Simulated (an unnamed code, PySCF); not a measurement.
# SnH2IF: results and run times by method

SnH2IF (SMILES [F][SnH2][I]) has 5 atoms, and is taken here as neutral and with spin multiplicity 1. A run at the CCSD(T)/def2-SVP level (76 basis functions) took 25 s in the unnamed code, on 1 thread of an Arm Neoverse V1.

Neighbour distances: Sn–I 2.66 Å, Sn–F 1.92 Å, Sn–H 1.70 Å. Single points, run with the unnamed code. Settings: def2-SVP (76 functions); core potential. Each run used 1 thread of an Arm Neoverse V1.

| Method | Energy (hartree) | Correlation energy (hartree) | HOMO–LUMO gap (eV) | Wall time | Notes |
| --- | --- | --- | --- | --- | --- |
| BLYP | −612.88327 | – | 4.16 | 6.9 s |  |
| PBE | −612.89421 | – | 4.29 | 6.9 s |  |
| r²SCAN | −613.16436 | – | 4.81 | 14 s |  |
| HF | −610.57558 | – | 12.28 | 3.6 s |  |
| HSE06 | −612.92554 | – | 5.54 | 9.0 s |  |
| PBE0 | −612.93281 | – | 6.31 | 9.3 s |  |
| ωB97M-V | −612.91024 | – | 10.36 | 84 s |  |
| B2PLYP | −612.37750 | – | – | 12 s | 9 frozen orbitals |
| MP2 | −610.99248 | −0.41690 | – | 4.2 s | 9 frozen orbitals |
| RPA@PBE | −611.19406 | −0.66209 | – | 13 s | 9 frozen orbitals |
| CCSD(T) | −611.02455 | −0.44897 | – | 25 s | 9 frozen orbitals |

With matching settings and hardware, r²SCAN took about 2.0 times as long as PBE, ωB97M-V about 12 times and MP2 about 0.61 times. A ratio under one can come from fewer iterations or a quieter host. No ratio to PBE is drawn for some of the others, because of different settings or possibly different loads on the hosts. MP2 gives 93 % of the correlation energy of CCSD(T).

The geometry is the same as above. Single points, computed with PySCF 2.14.0. Hardware for each run: 1 thread of an Intel Xeon at 2.7 GHz.

| Method | Basis | Energy (hartree) | Correlation energy (hartree) | HOMO–LUMO gap (eV) | Dipole (D) | Notes |
| --- | --- | --- | --- | --- | --- | --- |
| BLYP | 3-21G (75 functions) | −12989.36259 | – | 4.61 | 2.36 | also forces |
| HF | STO-3G (61 functions) | −12913.26335 | – | 14.83 | 2.93 | also forces |
| B3LYP | STO-3G (61 functions) | −12917.80994 | – | 7.76 | 2.58 | also forces |
| B2PLYP | def2-TZVP (143 functions) | −612.72945 | – | – | – | 9 frozen orbitals; core potential |
| MP2 | STO-3G (61 functions) | −12913.31578 | −0.05243 | – | – | 37 frozen orbitals; also forces |

The CCSD(T)/def2-SVP run was launched with `dft run molecule.yaml --threads 1 --pin off --max-ram 2610MiB --events-out events.jsonl --progress --plain --runs-dir runs`.

Times are wall-clock times, each measured once on a host shared with other jobs, which makes it rough. The unnamed code was a development build of December 2026, and later builds may differ in speed. Unless noted, its times include a search for a lower state from other starts. The results hold for the settings shown, and need not be converged.
